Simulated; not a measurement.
# Li16Nb16HO47: results and run times by method

The system is a supercell of composition Li16Nb16HO47. A run at the HSE06 level (80 atoms, 1×1×1 k mesh) took 5.4 min, on 8 threads of an Arm Neoverse V1, building on an earlier run. Every run below took under ten minutes.

Cell: 80 atoms, edges of 11.101 Å, angles of 55.7°, 10.90 Å³ per atom. Single points with forces, computed with an electronic-structure code. Settings: spin-polarised; total moment held. Hardware for each run: 8 threads of an Arm Neoverse V1.

| Method | Basis | k mesh | Gap (eV) | Largest force (eV/Å) | Net moment (μB) | Wall time | Notes |
| --- | --- | --- | --- | --- | --- | --- | --- |
| PBE | PAW (an earlier set), 420 eV | 2×2×2 shifted | 0.09 | 0.268 | 1.00 | 2.7 min | started from an earlier run; also populations, field gradients and analysis of states |
| r²SCAN | PAW (an earlier set), 500 eV | 1×1×1 | 0.43 | 0.183 | 1.00 | 57 s |  |
| HSE06 | PAW (an earlier set), 420 eV | 1×1×1 | 0.85 | 0.536 | 1.00 | 5.4 min | started from an earlier run; also populations, field gradients and analysis of states |

No ratio to PBE is drawn for r²SCAN or HSE06, since the runs differ in settings. At one k point in this cell, the results of HSE06 may be off.

The HSE06 run was launched with `dft run input.yaml --threads 8 --pin off --max-ram 18841MiB --backend cpu --events-out ev --progress --plain --runs-dir out`.

Times are wall-clock times, each measured once on a host shared with other jobs, which makes it rough. The program was a development build of December 2026, and later builds may differ in speed. With spin, its times can include a search for a lower state. Gaps lie between the cell's highest filled and lowest empty level on the k mesh. The 1×1×1 mesh is coarse, and a denser one would cost more. Results belong to these settings; their convergence is not shown here.
